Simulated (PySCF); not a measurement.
# What BLYP and PBE0 cost for CH8O4Si3

CH8O4Si3 (SMILES CO[SiH]1O[SiH2]O[SiH2]O1) has 16 atoms, and is taken here as neutral and with spin multiplicity 1. An NMR calculation at the PBE0/pcSseg-1 level (197 basis functions) needed 50 s in PySCF, on 1 thread of an Arm Neoverse N1. Every run below took under a minute.

Neighbour distances: Si–O 1.61 to 1.63 Å, C–O 1.40 Å, Si–H 1.45 Å, C–H 1.09 Å. NMR calculations, computed with PySCF 2.14.0 (with in-house routines). Settings: density fitting. Each one ran with 1 thread of an Arm Neoverse N1.

| Method | Basis | Mean C shielding (ppm) | Mean H shielding (ppm) | HOMO–LUMO gap (eV) | Wall time | Notes |
| --- | --- | --- | --- | --- | --- | --- |
| BLYP | pcseg-1 (164 functions) | 137.3 | 27.02 | 6.77 | 50 s |  |
| HSE06 | 6-31G (100 functions) | 152.8 | 27.84 | 8.41 | 44 s |  |
| PBE0 | pcSseg-1 (197 functions) | 136.3 | 27.08 | 9.30 | 50 s | also field gradients |

No ratio to BLYP/pcseg-1 is drawn for HSE06/6-31G or PBE0/pcSseg-1, since the runs differ in settings.

Times are wall-clock times, each measured once on a shared host, where other jobs can slow it. The results hold for the settings shown, and need not be converged.
